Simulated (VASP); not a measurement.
# Timings for Li2CrF4: PBE and r²SCAN

The system is a crystal of composition Li2CrF4. A run at the r²SCAN level (7 atoms, 6×6×6 k mesh) needed 19 min in VASP, with 1 MPI rank on an AMD EPYC (Zen 5).

Cell: 7 atoms, space group R-3m, edges of 4.319 Å, angles of 82.2°, 11.21 Å³ per atom. Single points with forces, stress and populations, run with VASP 6.6.1. Settings: a 6×6×6 k mesh; spin-polarised. Each run used 1 MPI rank on an AMD EPYC (Zen 5).

| Method | Basis | Gap (eV) | Pressure (GPa) | Largest force (eV/Å) | Net moment (μB) | Wall time |
| --- | --- | --- | --- | --- | --- | --- |
| PBE | PAW (Cr_pv, F, Li_sv), 750 eV | none | −0.1 | 0.068 | 4.00 | 3.5 min |
| r²SCAN | PAW (Cr_pv, F, Li_sv), 830 eV | none | −3.1 | 0.105 | 4.00 | 19 min |

No cost ratio is given, since the runs differ in settings. The time of r²SCAN includes a first step with PBE, which took 4.2 min.

Each step of the r²SCAN run was launched with `mpirun -np 1 vasp_std > vasp.out`.

Each time is the wall time of a single run on a host shared with other jobs, which makes it rough. Results belong to these settings; their convergence is not shown here.
